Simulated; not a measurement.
C6H15GaO: results and run times by method

C6H15GaO (SMILES C[CH](C)[Ga]([OH])[CH](C)C) has 23 atoms, and is taken here as neutral and with spin multiplicity 1. A run at the CCSD(T)/def2-TZVPP level (475 basis functions) finished in 33 s, on one NVIDIA H100 GPU and 4 threads of an AMD EPYC 7R13 (Zen 3). Every run below took under a minute.

Neighbour distances include: Ga–O 1.81 Å, Ga–C 1.98 to 1.99 Å, C–C 1.52 to 1.53 Å, O–H 0.96 Å. Single points, run with an electronic-structure code. Each run used one NVIDIA H100 GPU and 4 threads of an AMD EPYC 7R13 (Zen 3).

Method     Basis                       Energy (hartree)  Correlation energy (hartree)  HOMO–LUMO gap (eV)  Dipole (D)  Wall time  Notes
BLYP-D4    def2-TZVPP (475 functions)  −2237.85088       –                             4.35                –           6.0 s
revPBE-D4  def2-TZVPP (475 functions)  −2237.71768       –                             4.51                –           5.5 s
B97M-V     def2-TZVPP (475 functions)  −2237.51878       –                             4.72                –           6.5 s
r²SCAN-D4  def2-TZVPP (475 functions)  −2237.71209       –                             4.86                1.84        6.5 s      also forces
HSE06-D4   def2-TZVPP (475 functions)  −2237.27042       –                             5.60                –           6.0 s
PBE0-D4    def2-TZVPP (475 functions)  −2237.29087       –                             6.36                –           3.7 s
ωB97X-V    def2-TZVPP (475 functions)  −2237.63982       –                             10.50               –           6.0 s
B2PLYP     def2-TZVPP (475 functions)  −2237.25946       –                             –                   –           6.0 s      16 frozen orbitals
MP2        def2-QZVPP (938 functions)  −2236.12992       −1.87566                      –                   –           17 s       16 frozen orbitals
RPA@PBE    def2-TZVPP (475 functions)  −2236.61795       −2.51705                      –                   –           14 s       16 frozen orbitals
CCSD(T)    def2-TZVPP (475 functions)  −2235.86862       −1.66909                      –                   –           33 s       16 frozen orbitals

No ratio to BLYP-D4/def2-TZVPP is drawn for the higher levels, because of different settings or a GPU on a shared host. A busy host probably lengthened the run of RPA@PBE/def2-TZVPP.

The CCSD(T)/def2-TZVPP run was launched with:
    dft run in.yaml --threads 4 --pin off --events-out ev --progress --plain --max-ram 66560MiB --backend cuda --devices 0, --max-vram 37GiB

Times are wall-clock times, each measured once on a shared host, where other jobs can slow it. Other jobs may have used the GPU too. The program was a development build of December 2026, and later builds may differ in speed. Unless noted, its times include a search for a lower state from other starts. Results belong to these settings; their convergence is not shown here.
